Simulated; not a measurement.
# VOF3: results and run times by method

The system is a crystal of composition VOF3. A run at the r²SCAN level (20 atoms, 3×4×5 k mesh) took 2.6 min, on 1 thread of an Arm Neoverse V2. Every run below took under five minutes.

Cell: 20 atoms, space group Pna2_1, edges of 10.072, 5.650 and 4.914 Å, angles of 90°, 13.98 Å³ per atom. Single points with forces, stress, populations and field gradients, run with an electronic-structure code. Settings: a 3×4×5 k mesh; no spin polarisation. Each one ran with 1 thread of an Arm Neoverse V2.
- PBE (plane waves to 420 eV with PAW; also fields on a grid): 79 s; gap 2.82 eV, pressure −3.4 GPa, largest force 1.335 eV/Å
- r²SCAN (plane waves to 500 eV with PAW): 2.6 min; gap 3.12 eV, pressure −8.0 GPa, largest force 1.930 eV/Å

No cost ratio is given, since the runs differ in settings. The forces show that the atoms are well away from equilibrium.

The r²SCAN run was launched with `dft run input.yaml --threads 1 --pin off --max-ram 2560MiB --backend cpu --events-out ev --progress --plain --runs-dir out`.

Times are wall-clock times, each measured once on a host shared with other jobs, which makes it rough. The program was a development build of December 2026, and later builds may differ in speed. Gaps are read on the k mesh, which can miss the band edges. The results hold for the settings shown, and need not be converged.
